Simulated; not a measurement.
# The cost of calculations on ZnBrCl

The system is a crystal of composition ZnBrCl. A run at the r²SCAN level (6 atoms, 12×12×12 k mesh) needed 1.8 min, on 1 thread of an Intel Xeon at 2.7 GHz, building on an earlier run. Every run below took under ten minutes.

Cell: 6 atoms, space group R-3m, edges of 13.767 Å, angles of 16.1°, 29.00 Å³ per atom. Single points, run with an electronic-structure code. Settings: a 12×12×12 k mesh; no spin polarisation. Hardware for each run: 1 thread of an Intel Xeon at 2.7 GHz.

| Method | Basis | Gap (eV) | Pressure (GPa) | Largest force (eV/Å) | Wall time | Notes |
| --- | --- | --- | --- | --- | --- | --- |
| LDA | PAW, 420 eV | 1.29 | −2.5 | 0.449 | 5.4 min | also forces, stress, bands on a path, DOS, Bader charges, populations and fields on a grid |
| PBE-D3(BJ) | PAW, 420 eV | 1.54 | – | – | 59 s | started from an earlier run; also analysis of states |
| r²SCAN | PAW, 500 eV | 2.04 | – | – | 1.8 min | started from an earlier run; also analysis of states |

No ratio to PBE-D3(BJ) is drawn for r²SCAN, since the runs differ in settings.

The r²SCAN run was launched with `dft run input.yaml --threads 1 --pin off --max-ram 2560MiB --backend cpu --events-out ev --progress --plain --runs-dir out`.

Times are wall-clock times, each measured once on a shared host, where other jobs can slow it. The times of the program are those of a development build of December 2026. Gaps are read on the k mesh, which can miss the band edges. Results belong to these settings; their convergence is not shown here.
